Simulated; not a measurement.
# Ga16P16O: results and run times by method

The system is a supercell of composition Ga16P16O with a charge of −2 per cell. A run at the HSE06 level (33 atoms, 1×1×1 shifted k mesh) needed 18 s, on one NVIDIA H100 GPU and 2 threads of an AMD EPYC 7R13 (Zen 3). Every run below took under a minute.

Cell: 33 atoms, edges of 9.442 Å, angles of 109.5°, 19.64 Å³ per atom. Single points with forces, run with an electronic-structure code. Settings: no spin polarisation. Hardware for each run: one NVIDIA H100 GPU and 2 threads of an AMD EPYC 7R13 (Zen 3).

| Method | Basis | k mesh | Gap (eV) | Largest force (eV/Å) | Wall time |
| --- | --- | --- | --- | --- | --- |
| LDA | PAW (an earlier set), 420 eV | 1×1×1 shifted | 2.27 | 0.250 | 5.2 s |
| PBE | PAW (an earlier set), 420 eV | 2×2×2 shifted | 1.89 | 0.081 | 9.3 s |
| r²SCAN | PAW (an earlier set), 500 eV | 1×1×1 shifted | 2.79 | 0.256 | 6.2 s |
| HSE06 | PAW (an earlier set), 420 eV | 1×1×1 shifted | 3.36 | 0.289 | 18 s |

No ratio to PBE is drawn for r²SCAN or HSE06, since the runs differ in settings. From LDA to HSE06 the gap goes from 2.27 to 3.36 eV. At one k point in this cell, the results of HSE06 may be off.

Times are wall-clock times, each measured once on a shared host, where other jobs can slow it. Other jobs may have used the GPU too. The times of the program are those of a development build of December 2026. Gaps lie between the cell's highest filled and lowest empty level on the k mesh. The 1×1×1 mesh is coarse, and a denser one would cost more. Results belong to these settings; their convergence is not shown here.
